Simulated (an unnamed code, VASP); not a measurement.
# How long does PBE0 take for VHg?

The system is a crystal of composition VHg. A run at the PBE0 level (2 atoms, 6×6×5 k mesh) finished in 37 min in VASP, with 4 MPI ranks on an AMD EPYC 9R14 (Zen 4).

Cell: 2 atoms, space group P4/mmm, edges of 2.945, 2.945 and 3.956 Å, angles of 90°, 17.16 Å³ per atom. Single point with forces, stress and populations, run with VASP 6.6.1. Settings: plane waves to 400 eV with PAW (Hg, V_sv); a 6×6×5 k mesh; spin-polarised. PBE0 took 37 min with 4 MPI ranks on an AMD EPYC 9R14 (Zen 4). Result: no gap, pressure −5.6 GPa, net moment 0.02 μB.

The time of PBE0 includes a first step with PBE, which took 5.9 s.

Starting cell: 2 atoms, space group P4/mmm, edges of 2.891, 2.891 and 4.079 Å, angles of 90°, 17.05 Å³ per atom. Relaxation of cell and atoms, computed with the unnamed code. Settings: plane waves to 420 eV with PAW; a 20×20×14 k mesh; no spin polarisation; PBE. Result: relaxed volume 17.05 Å³/atom, no gap.

Each step of the PBE0 run was launched with `mpirun -np 4 vasp_std > vasp.out`.

Times are wall-clock times, each measured once on a shared host, where other jobs can slow it. The unnamed code was a development build of December 2026. The results hold for the settings shown, and need not be converged.
